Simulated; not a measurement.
# The cost of calculations on Nb5

Nb5 has 5 atoms, and is taken here with a charge of +1 and with spin multiplicity 3, which need not be its ground state. A run at the PBE0-D4/def2-TZVP level (200 basis functions) finished in 28 s, on 4 threads of an Intel Xeon at 2.6 GHz. Every run below took under a minute.

Neighbour distances: Nb–Nb 2.45 to 3.89 Å. Single points, run with an electronic-structure code. Settings: def2-TZVP (200 functions); unrestricted; no search from other starts; core potential. Hardware for each run: 4 threads of an Intel Xeon at 2.6 GHz.

| Method | Energy (hartree) | Wall time | Notes |
| --- | --- | --- | --- |
| PBE-D4 | −284.75144 | 7.0 s | started from an earlier run |
| r²SCAN-D4 | −284.71788 | 39 s | started from an earlier run |
| PBE0-D4 | −284.48976 | 28 s |  |

No ratio to PBE-D4 is drawn for r²SCAN-D4 or PBE0-D4, because of different settings or a start from an earlier run. ⟨S²⟩ of the unrestricted determinant reaches 2.22, against 2.00 for a pure spin state.

The PBE0-D4 run was launched with `dft run in.yaml --threads 4 --pin off --events-out ev --progress --plain --max-ram 4787MiB`.

Each time is the wall time of a single run on a host shared with other jobs, which makes it rough. The program was a development build of December 2026, and later builds may differ in speed. The results hold for the settings shown, and need not be converged.
